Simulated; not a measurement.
# BH3OF: results and run times by method

BH3OF has 6 atoms, and is taken here with a charge of +1 and with spin multiplicity 1. A run at the CCSD(T)/def2-TZVPP level (135 basis functions) finished in 13 s, on 2 threads of an Arm Neoverse V1.

Neighbour distances include: B–F 1.61 Å, B–O 1.27 Å, F–H 0.95 Å, O–H 0.97 Å. Single points, run with an electronic-structure code. Settings: def2-TZVPP (135 functions). Each one ran with 2 threads of an Arm Neoverse V1.

| Method | Energy (hartree) | Correlation energy (hartree) | HOMO–LUMO gap (eV) | Wall time | Notes |
| --- | --- | --- | --- | --- | --- |
| PBE-D4 | −201.32325 | – | – | 1.3 s |  |
| r²SCAN-D4 | −201.44539 | – | – | 2.4 s |  |
| B3LYP-D4 | −201.55212 | – | – | 1.2 s |  |
| PBE0-D4 | −201.32904 | – | 11.02 | 1.4 s |  |
| ωB97M-V | −201.47985 | – | – | 4.7 s |  |
| CCSD(T) | −201.19948 | −0.61826 | – | 13 s | 3 frozen orbitals |

With matching settings and hardware, r²SCAN-D4 took about 1.9 times as long as PBE-D4, ωB97M-V about 3.7 times and CCSD(T) about 10 times.

The CCSD(T) run was launched with `dft run in.yaml --threads 2 --pin off --events-out ev --progress --plain --max-ram 4352MiB`.

Each time is the wall time of a single run on a shared host, where other jobs can slow it. The program was a development build of December 2026, and later builds may differ in speed. Unless noted, its times include a search for a lower state from other starts. The results hold for the settings shown, and need not be converged.
